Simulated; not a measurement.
# Timings for MoNH3: PBE, CCSDT(Q) and more

MoNH3 has 5 atoms, and is taken here as neutral and with spin multiplicity 1. A run at the CCSDT(Q)/def2-SVP level (60 basis functions) took 29 s, on one NVIDIA H100 GPU and 2 threads of an AMD EPYC 7R13 (Zen 3). Every run below took under five minutes.

Neighbour distances: Mo–N 2.13 Å, N–H 1.02 Å. Single points, run with an electronic-structure code. Settings: def2-SVP (60 functions); core potential.

| Method | Energy (hartree) | Correlation energy (hartree) | Wall time | Hardware | Notes |
| --- | --- | --- | --- | --- | --- |
| PBE | −124.49539 | – | 53 s | 1 thread, AMD EPYC 7R13 (Zen 3) | unrestricted |
| r²SCAN | −124.54760 | – | 44 s | 1 thread, AMD EPYC 7R13 (Zen 3) | unrestricted |
| HF | −123.57829 | – | 8.5 s | 1 thread, AMD EPYC 7R13 (Zen 3) | unrestricted |
| B3LYP | −124.57904 | – | 48 s | 1 thread, AMD EPYC 7R13 (Zen 3) | unrestricted |
| PBE0 | −124.47069 | – | 24 s | 1 thread, AMD EPYC 7R13 (Zen 3) | unrestricted |
| ωB97M-V | −124.41863 | – | 2.4 min | 1 thread, AMD EPYC 7R13 (Zen 3) | unrestricted |
| B2PLYP | −124.29748 | – | 58 s | 1 thread, AMD EPYC 7R13 (Zen 3) | 5 frozen orbitals; unrestricted |
| RPA@PBE | −124.04770 | −0.50417 | 53 s | 1 thread, AMD EPYC 7R13 (Zen 3) | 5 frozen orbitals; unrestricted |
| CCSD(T) | −123.85963 | −0.33792 | 25 s | 1 thread, AMD EPYC 7R13 (Zen 3) | 5 frozen orbitals |
| CCSDT(Q) | −123.86478 | −0.34307 | 29 s | 1 × NVIDIA H100 + 2 threads, AMD EPYC 7R13 (Zen 3) | 5 frozen orbitals |

No ratio to PBE is drawn for the higher levels, because of different hardware or settings or searches for a lower state. ⟨S²⟩ of the unrestricted determinant reaches 2.41, against 0.00 for a pure spin state. CCSDT(Q) lies 5.15 millihartree below CCSD(T).

The CCSDT(Q) run was launched with `dft run in.yaml --threads 2 --pin off --events-out ev --progress --plain --max-ram 24576MiB --backend cuda --devices 0, --max-vram 18GiB`.

Each time is the wall time of a single run on a host shared with other jobs, which makes it rough. Other jobs may have used the GPU too. The program was a development build of December 2026, and later builds may differ in speed. Unless noted, its times include a search for a lower state from other starts. Results belong to these settings; their convergence is not shown here.
